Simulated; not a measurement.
The cost of calculations on C12H28Al2Cl2

C12H28Al2Cl2 has 44 atoms, and is taken here with a charge of −1 and with spin multiplicity 2. A run at the PBE0-D4/def2-TZVP level (688 basis functions) needed 12 s, on one NVIDIA H100 GPU and 2 threads of an AMD EPYC 7R13 (Zen 3).

Neighbour distances: Al–Cl 2.34 Å, Al–C 1.97 Å, C–C 1.53 to 1.54 Å, C–H 1.10 to 1.11 Å. Single points, run with an electronic-structure code. Settings: def2-TZVP (688 functions); unrestricted; no search from other starts; density fitting. Each one ran with one NVIDIA H100 GPU and 2 threads of an AMD EPYC 7R13 (Zen 3).

Method   Energy (hartree)  Wall time  Notes
PBE-D4   −1878.48324       7.5 s      started from an earlier run
PBE0-D4  −1878.68655       12 s
ωB97M-V  −1879.39859       23 s       started from an earlier run

No ratio to PBE-D4 is drawn for PBE0-D4 or ωB97M-V, because of different settings or a start from an earlier run. The highest filled level lies above zero in at least one run, where the extra charge is then held only by the finite basis.

The PBE0-D4 run was launched with:
    dft run in.yaml --threads 2 --pin off --events-out ev --progress --plain --max-ram 32768MiB --backend cuda --devices 0, --max-vram 18GiB

Times are wall-clock times, each measured once on a host shared with other jobs, which makes it rough. Other jobs may have used the GPU too. The program was a development build of December 2026, and later builds may differ in speed. The results hold for the settings shown, and need not be converged.
